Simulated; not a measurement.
C4H3NO3S at 3 levels of theory: results, times and hardware

C4H3NO3S (SMILES N#CC1(S)COC(=O)O1) has 12 atoms, and is taken here as neutral and with spin multiplicity 1. A run at the CCSD(T)/def2-SVP level (145 basis functions) finished in 4.0 min, on 2 threads of an AMD EPYC (Zen 3). Every run below took under five minutes.

Neighbour distances include: C–S 1.85 Å, C–O 1.18 to 1.42 Å, C–N 1.16 Å, C–C 1.47 to 1.56 Å. Single points, run with an electronic-structure code. Each one ran with 2 threads of an AMD EPYC (Zen 3).

Method   Basis                       Energy (hartree)  Correlation energy (hartree)  Wall time  Notes
MP2      def2-TZVPP (332 functions)  −831.62469        −1.66898                      87 s       13 frozen orbitals
CCSD(T)  def2-SVP (145 functions)    −830.72802        −1.42338                      4.0 min    13 frozen orbitals

No cost ratio is given, since the runs differ in settings.

Another geometry was used too. Neighbour distances include: C–S 1.86 Å, C–O 1.18 to 1.41 Å, C–N 1.14 Å, C–C 1.45 to 1.55 Å. Single point, computed with an electronic-structure code. Settings: def2-SVP (145 functions); no search from other starts. r²SCAN-D4 took 15 s on 2 threads of an AMD EPYC (Zen 3). Result: energy −832.11386 hartree, HOMO–LUMO gap 5.18 eV.

The CCSD(T)/def2-SVP run was launched with:
    dft run input.yaml --threads 2 --pin off --max-ram 5220MiB --events-out events.jsonl --progress --plain --runs-dir runs

Each time is the wall time of a single run on a shared host, where other jobs can slow it. The program was a development build of December 2026, and later builds may differ in speed. Unless noted, its times include a search for a lower state from other starts. Results belong to these settings; their convergence is not shown here.
